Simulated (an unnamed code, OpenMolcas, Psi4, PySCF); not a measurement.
# Timings for SiH: PBE, full CI and more

SiH has 2 atoms, and is taken here with a charge of −1 and with spin multiplicity 1. A run at the full CI/aug-cc-pVDZ level (36 basis functions) took 86 s in the unnamed code, on 1 thread of an AMD EPYC.

Neighbour distances: Si–H 1.56 Å. Single points, run with the unnamed code.

| Method | Basis | Energy (hartree) | Correlation energy (hartree) | Wall time | Hardware | Notes |
| --- | --- | --- | --- | --- | --- | --- |
| BLYP | aug-cc-pVTZ (73 functions) | −290.03425 | – | 7.5 s | 1 thread, Arm Neoverse V1 | unrestricted |
| PBE | aug-cc-pVTZ (73 functions) | −289.88422 | – | 7.0 s | 1 thread, Arm Neoverse V1 | unrestricted |
| r²SCAN | aug-cc-pVTZ (73 functions) | −290.00921 | – | 14 s | 1 thread, Arm Neoverse V1 | unrestricted |
| HF | aug-cc-pVTZ (73 functions) | −289.45662 | – | 0.88 s | 1 thread, Arm Neoverse V1 | unrestricted |
| B3LYP | aug-cc-pVTZ (73 functions) | −290.05874 | – | 5.5 s | 1 thread, Arm Neoverse V1 | unrestricted |
| PBE0 | aug-cc-pVTZ (73 functions) | −289.91073 | – | 3.9 s | 1 thread, Arm Neoverse V1 | unrestricted |
| ωB97M-V | aug-cc-pVTZ (73 functions) | −290.00221 | – | 10 s | 1 thread, Arm Neoverse V1 | unrestricted |
| B2PLYP | aug-cc-pVTZ (73 functions) | −289.90947 | – | 3.1 s | 1 thread, Arm Neoverse V1 | 5 frozen orbitals; unrestricted |
| MP2 | cc-pVDZ (23 functions) | −290.04424 | −0.07187 | 0.42 s | 1 thread, Arm Neoverse V1 | 5 frozen orbitals; unrestricted; scalar-relativistic |
| RPA@PBE | aug-cc-pVTZ (73 functions) | −289.66870 | −0.22333 | 18 s | 1 thread, Arm Neoverse V1 | 5 frozen orbitals; unrestricted |
| MRCISD+Q(2,2) | cc-pVDZ (23 functions) | −289.51011 | – | 0.30 s | 1 thread, Arm Neoverse V1 | frozen core |
| CCSD(T) | aug-cc-pVTZ (73 functions) | −289.56588 | −0.14837 | 1.9 s | 1 thread, Arm Neoverse V1 | 5 frozen orbitals |
| full CI | aug-cc-pVDZ (36 functions) | −289.54322 | – | 86 s | 1 thread, AMD EPYC | 5 frozen orbitals |

No ratio to PBE/aug-cc-pVTZ is drawn for the higher levels, because of different hardware or settings or searches for a lower state. The highest filled level lies above zero in at least one run, where the extra charge is then held only by the finite basis. ⟨S²⟩ of the unrestricted determinant reaches 1.05, against 0.00 for a pure spin state.

Another geometry was used too. Neighbour distances: Si–H 1.53 Å. Single points, run with PySCF 2.14.0. Settings: def2-TZVPPD (65 functions). Each one ran with 1 thread of an Arm Neoverse V1.

| Method | Energy (hartree) | Correlation energy (hartree) | HOMO–LUMO gap (eV) | Notes |
| --- | --- | --- | --- | --- |
| B3LYP | −290.01788 | – | 0.82 |  |
| B2PLYP | −289.86884 | – | – | 5 frozen orbitals |
| CCSD(T) | −289.54860 | −0.14767 | – | 5 frozen orbitals |
| CCSDT(Q) | −289.55611 | −0.15517 | – | 5 frozen orbitals |

No ratio to B3LYP is drawn for B2PLYP, CCSD(T) or CCSDT(Q), because of a very short run. The highest filled level lies above zero in at least one run, where the extra charge is then held only by the finite basis. CCSDT(Q) lies 7.51 millihartree below CCSD(T).

The geometry is the same as just above. Single points, run with Psi4 1.11. Settings: def2-TZVPPD (65 functions). Hardware for each run: 1 thread of an Intel Xeon at 2.5 GHz (Skylake/Cascade Lake).

| Method | Energy (hartree) | Correlation energy (hartree) | HOMO–LUMO gap (eV) | Notes |
| --- | --- | --- | --- | --- |
| HF | −289.40094 | – | 5.99 | also forces |
| HSE06 | −289.88255 | – | 0.40 | also forces |
| B2PLYP | −289.86883 | – | – | 5 frozen orbitals; density fitting for correlation |
| MP2 | −289.51331 | −0.11237 | – | 5 frozen orbitals |
| MP3 | −289.53497 | −0.13403 | – | 5 frozen orbitals |
| CCSD(T) | −289.54860 | −0.14766 | – | 5 frozen orbitals |

No ratio to HF is drawn for the higher levels, since the runs differ in settings. The highest filled level lies above zero in at least one run, where the extra charge is then held only by the finite basis. MP2 gives 76 % of the correlation energy of CCSD(T). A busy host probably lengthened the runs of MP2 and CCSD(T).

The geometry is the same as just above. Single points, computed with OpenMolcas 26.06. Settings: def2-TZVPPD (65 functions). Each run used 1 thread of an Intel Xeon Platinum 8488C (Sapphire Rapids).

| Method | Energy (hartree) | Correlation energy (hartree) | HOMO–LUMO gap (eV) | Notes |
| --- | --- | --- | --- | --- |
| BLYP | −289.99277 | – | 0.52 |  |
| TPSS | −290.01457 | – | 0.29 |  |
| HF | −289.40094 | – | 5.99 |  |
| B3LYP | −290.01788 | – | 0.82 |  |
| B2PLYP | −289.86884 | – | – | 5 frozen orbitals |
| MP2 | −289.51331 | −0.11237 | – | 5 frozen orbitals |
| CCSD(T) | −289.54860 | −0.14766 | – | 5 frozen orbitals |

The highest filled level lies above zero in at least one run, where the extra charge is then held only by the finite basis. MP2 gives 76 % of the correlation energy of CCSD(T).

The full CI/aug-cc-pVDZ run was launched with `dft run in.yaml --threads 1 --pin off --events-out ev --progress --plain --max-ram 2393MiB`.

Times are wall-clock times, each measured once on a host shared with other jobs, which makes it rough. The times of the unnamed code are those of a development build of December 2026. Unless noted, its times include a search for a lower state from other starts. The results hold for the settings shown, and need not be converged.
